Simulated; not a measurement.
# What PBE and CCSD(T) cost for LiAlIF

LiAlIF has 4 atoms, and is taken here as neutral and with spin multiplicity 1. A run at the CCSD(T)/def2-TZVPP level (142 basis functions) needed 36 s, on 2 threads of an Arm Neoverse V1. Every run below took under a minute.

Neighbour distances: Al–I 2.95 Å, Li–I 2.52 Å, Al–F 1.66 Å, Li–Al 2.58 Å. Single points, computed with an electronic-structure code. Settings: def2-TZVPP (142 functions); core potential. Each one ran with 2 threads of an Arm Neoverse V1.
- PBE-D4: 1.4 s; energy −647.44434 hartree
- r²SCAN-D4: 3.8 s; energy −647.74907 hartree
- B3LYP-D4: 2.6 s; energy −647.83733 hartree
- PBE0-D4: 2.3 s; energy −647.49423 hartree, HOMO–LUMO gap 4.56 eV
- ωB97M-V: 8.0 s; energy −647.64731 hartree
- CCSD(T) (10 frozen orbitals): 36 s; energy −646.53457 hartree, correlation energy −0.85720 hartree

With matching settings and hardware, r²SCAN-D4 took about 2.6 times as long as PBE-D4, ωB97M-V about 5.5 times and CCSD(T) about 25 times.

The CCSD(T) run was launched with `dft run in.yaml --threads 2 --pin off --events-out ev --progress --plain --max-ram 4352MiB`.

Times are wall-clock times, each measured once on a shared host, where other jobs can slow it. The program was a development build of December 2026, and later builds may differ in speed. Unless noted, its times include a search for a lower state from other starts. The results hold for the settings shown, and need not be converged.
